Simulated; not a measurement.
Timings for C2H3BFNO: B97 and RPA@HF

C2H3BFNO has 9 atoms, and is taken here with a charge of +1 and with spin multiplicity 2. A run at the RPA@HF/ANO-RCC-VTZP level (222 basis functions) finished in 22 s, on 4 threads of an Arm Neoverse V1. Every run below took under a minute.

Neighbour distances include: B–F 1.33 Å, C–N 1.15 Å, B–O 1.35 Å, C–C 1.45 Å. Single point, computed with an electronic-structure code. Settings: ANO-RCC-VTZP (222 functions); unrestricted. RPA@HF (no frozen orbitals) took 22 s on 4 threads of an Arm Neoverse V1. Result: energy −332.33853 hartree, correlation energy −1.32943 hartree.

Another geometry was used too. Neighbour distances include: B–F 1.34 Å, C–N 1.21 Å, B–O 1.32 Å, C–C 1.50 Å. The geometry need not be a minimum. Single point, computed with an electronic-structure code. Settings: aug-cc-pVDZ (165 functions); restricted open-shell; scalar-relativistic. B97 took 32 s on 4 threads of an Arm Neoverse V1. Result: energy −332.49613 hartree.

The RPA@HF/ANO-RCC-VTZP run was launched with:
    dft run in.yaml --threads 4 --pin off --events-out ev --progress --plain --max-ram 10444MiB

Times are wall-clock times, each measured once on a shared host, where other jobs can slow it. The times of the program are those of a development build of December 2026. Unless noted, its times include a search for a lower state from other starts. Results belong to these settings; their convergence is not shown here.
